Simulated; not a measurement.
How long does CCSD(T) take for C3H3F3S?

C3H3F3S (SMILES FC1CC(F)(F)S1) has 10 atoms, and is taken here as neutral and with spin multiplicity 1. A run at the CCSD(T)/def2-SVP level (117 basis functions) finished in 17 s, on 2 threads of an Intel Xeon Platinum 8488C (Sapphire Rapids). Every run below took under a minute.

Neighbour distances: C–S 1.84 to 1.85 Å, C–F 1.35 to 1.36 Å, C–C 1.52 to 1.53 Å, C–H 1.10 Å. Single points, computed with an electronic-structure code. Hardware for each run: 2 threads of an Intel Xeon Platinum 8488C (Sapphire Rapids).

Method   Basis                       Energy (hartree)  Correlation energy (hartree)  Wall time  Notes
MP2      def2-TZVPP (270 functions)  −812.75686        −1.40090                      7.8 s      11 frozen orbitals
CCSD(T)  def2-SVP (117 functions)    −811.85492        −1.14893                      17 s       11 frozen orbitals

No ratio is drawn from the two times, since the runs differ in settings.

Another geometry was used too. Neighbour distances: C–S 1.84 Å, C–F 1.34 to 1.35 Å, C–C 1.52 to 1.53 Å, C–H 1.09 Å. Single point, computed with an electronic-structure code. Settings: def2-SVP (117 functions); no search from other starts. r²SCAN-D4 took 1.6 s on 2 threads of an Intel Xeon Platinum 8488C (Sapphire Rapids). Result: energy −813.15980 hartree.

The CCSD(T)/def2-SVP run was launched with:
    dft run input.yaml --threads 2 --pin off --max-ram 4350MiB --events-out events.jsonl --progress --plain --runs-dir runs

Times are wall-clock times, each measured once on a shared host, where other jobs can slow it. The times of the program are those of a development build of December 2026. Unless noted, its times include a search for a lower state from other starts. Results belong to these settings; their convergence is not shown here.
